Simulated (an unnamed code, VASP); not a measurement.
# How long does HSE06 take for Sr8MgSn7O24?

The system is a supercell of composition Sr8MgSn7O24. A run at the HSE06 level (40 atoms, 1×1×1 shifted k mesh) finished in 13 s in the unnamed code, on one NVIDIA GB200 GPU and 8 threads of an Arm Neoverse V2.

Cell: 40 atoms, edges of 8.117 Å, angles of 90°, 13.37 Å³ per atom. Single points with forces, populations and analysis of states, run with the unnamed code. Settings: a 1×1×1 shifted k mesh; no spin polarisation; symmetry off. Each one ran with one NVIDIA GB200 GPU and 8 threads of an Arm Neoverse V2.
- r²SCAN (plane waves to 500 eV with PAW): 2.7 s; gap 0.01 eV, largest force 0.154 eV/Å
- HSE06 (plane waves to 420 eV with PAW): 13 s; gap 0.44 eV, largest force 0.223 eV/Å

No cost ratio is given, since the runs differ in settings. At one k point in this cell, the results of HSE06 may be off.

Cell: 40 atoms, edges of 8.117 Å, angles of 90°, 13.37 Å³ per atom. Its atoms' positions may differ from those above. Single point with forces, stress, populations and fields on a grid, computed with VASP 6.6.1. Settings: plane waves to 520 eV with PAW (Mg, O, Sn_d, Sr_sv); a 1×1×1 shifted k mesh; spin-polarised; symmetry off; PBEsol. Result: gap 0.02 eV, pressure −1.1 GPa, largest force 0.074 eV/Å, net moment 1.75 μB.

The HSE06 run was launched with `dft run in.yaml --threads 8 --pin off --max-ram 118750MiB --runs-dir r --events-out ev --progress --plain --backend cuda --devices 0, --max-vram 170GiB`.

Times are wall-clock times, each measured once on a host shared with other jobs, which makes it rough. Other jobs may have used the GPU too. The unnamed code was a development build of December 2026, and later builds may differ in speed. Gaps lie between the cell's highest filled and lowest empty level on the k mesh. The 1×1×1 mesh is coarse, and a denser one would cost more. Results belong to these settings; their convergence is not shown here.
